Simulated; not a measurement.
# How long does CCSD(T) take for CH3IK?

CH3IK has 6 atoms, and is taken here with a charge of +1 and with spin multiplicity 1. A run at the CCSD(T)/def2-TZVPPD level (183 basis functions) took 71 s, on 4 threads of an Arm Neoverse N1. Every run below took under five minutes.

Neighbour distances: K–I 3.47 Å, C–I 2.14 Å, C–H 1.08 to 1.09 Å. Single points, run with an electronic-structure code. Settings: core potential. Each run used 4 threads of an Arm Neoverse N1.

| Method | Basis | Energy (hartree) | Correlation energy (hartree) | HOMO–LUMO gap (eV) | Wall time | Notes |
| --- | --- | --- | --- | --- | --- | --- |
| PBE-D4 | def2-TZVPPD (183 functions) | −937.11116 | – | – | 2.4 s |  |
| revPBE-D4 | def2-TZVPPD (183 functions) | −937.33707 | – | – | 2.4 s |  |
| B97M-V | def2-TZVPPD (183 functions) | −937.23231 | – | – | 13 s |  |
| r²SCAN-D4 | def2-TZVPPD (183 functions) | −937.45478 | – | – | 4.6 s |  |
| HSE06-D4 | def2-TZVPPD (183 functions) | −937.18187 | – | – | 3.3 s |  |
| PBE0-D4 | def2-TZVPPD (183 functions) | −937.19445 | – | 6.27 | 3.2 s |  |
| ωB97M-V | def2-TZVPPD (183 functions) | −937.32832 | – | – | 12 s |  |
| B2PLYP | def2-TZVPPD (183 functions) | −937.04562 | – | – | 6.5 s | 10 frozen orbitals |
| MP2 | def2-QZVPPD (323 functions) | −936.39154 | −1.06585 | – | 12 s | 10 frozen orbitals |
| CCSD(T) | def2-TZVPPD (183 functions) | −936.16551 | −0.85447 | – | 71 s | 10 frozen orbitals |

With matching settings and hardware, ωB97M-V/def2-TZVPPD took about 5.0 times as long as PBE-D4/def2-TZVPPD, B2PLYP/def2-TZVPPD about 2.7 times and CCSD(T)/def2-TZVPPD about 29 times. No ratio to PBE-D4/def2-TZVPPD is drawn for MP2/def2-QZVPPD, since the runs differ in settings.

The CCSD(T)/def2-TZVPPD run was launched with `dft run in.yaml --threads 4 --pin off --events-out ev --progress --plain --max-ram 9574MiB`.

Each time is the wall time of a single run on a shared host, where other jobs can slow it. The times of the program are those of a development build of December 2026. Unless noted, its times include a search for a lower state from other starts. The results hold for the settings shown, and need not be converged.
